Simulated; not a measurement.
# Timings for Al2: PBE, CCSDT(Q) and more

Al2 has 2 atoms, and is taken here with a charge of +1 and with spin multiplicity 6, which need not be its ground state. A run at the CCSDT(Q)/cc-pVTZ level (68 basis functions) took 15 s, on 1 thread of an Arm Neoverse V1. Every run below took under a minute.

Neighbour distances: Al–Al 2.51 Å. Single points, run with an electronic-structure code. Settings: unrestricted.

| Method | Basis | Energy (hartree) | Correlation energy (hartree) | Wall time | Hardware | Notes |
| --- | --- | --- | --- | --- | --- | --- |
| BLYP | cc-pVTZ (68 functions) | −484.30946 | – | 1.4 s | 1 thread, Arm Neoverse V1 |  |
| PBE | cc-pVTZ (68 functions) | −484.04338 | – | 1.3 s | 1 thread, Arm Neoverse V1 |  |
| r²SCAN | cc-pVTZ (68 functions) | −484.28405 | – | 3.6 s | 1 thread, Arm Neoverse V1 |  |
| HF | cc-pVTZ (68 functions) | −483.40911 | – | 0.57 s | 1 thread, Arm Neoverse V1 |  |
| B3LYP | cc-pVTZ (68 functions) | −484.33779 | – | 1.7 s | 1 thread, Arm Neoverse V1 |  |
| PBE0 | cc-pVTZ (68 functions) | −484.09242 | – | 1.4 s | 1 thread, Arm Neoverse V1 |  |
| ωB97M-V | cc-pVTZ (68 functions) | −484.26092 | – | 5.5 s | 1 thread, Arm Neoverse V1 |  |
| B2PLYP | cc-pVTZ (68 functions) | −484.07301 | – | 2.6 s | 1 thread, Arm Neoverse V1 | 10 frozen orbitals |
| RPA@PBE | cc-pVTZ (68 functions) | −483.52284 | −0.12780 | 1.5 s | 1 thread, Arm Neoverse V1 | 10 frozen orbitals |
| CCSD(T) | cc-pVTZ (68 functions) | −483.45070 | −0.04158 | 2.4 s | 1 thread, Arm Neoverse V1 | 10 frozen orbitals |
| CCSD(T) | def2-QZVPP (140 functions) | −483.45862 | −0.04328 | 9.5 s | 4 threads, Arm Neoverse N1 | 10 frozen orbitals |
| CCSDT(Q) | cc-pVTZ (68 functions) | −483.45130 | −0.04217 | 15 s | 1 thread, Arm Neoverse V1 | 10 frozen orbitals |

No ratio to PBE/cc-pVTZ is drawn for the higher levels, because of different hardware or settings or searches for a lower state. CCSDT(Q)/cc-pVTZ lies 0.60 millihartree below CCSD(T)/cc-pVTZ.

The CCSDT(Q)/cc-pVTZ run was launched with `dft run in.yaml --threads 1 --pin off --events-out ev --progress --plain --max-ram 2393MiB`.

Each time is the wall time of a single run on a shared host, where other jobs can slow it. The program was a development build of December 2026, and later builds may differ in speed. Unless noted, its times include a search for a lower state from other starts. The results hold for the settings shown, and need not be converged.
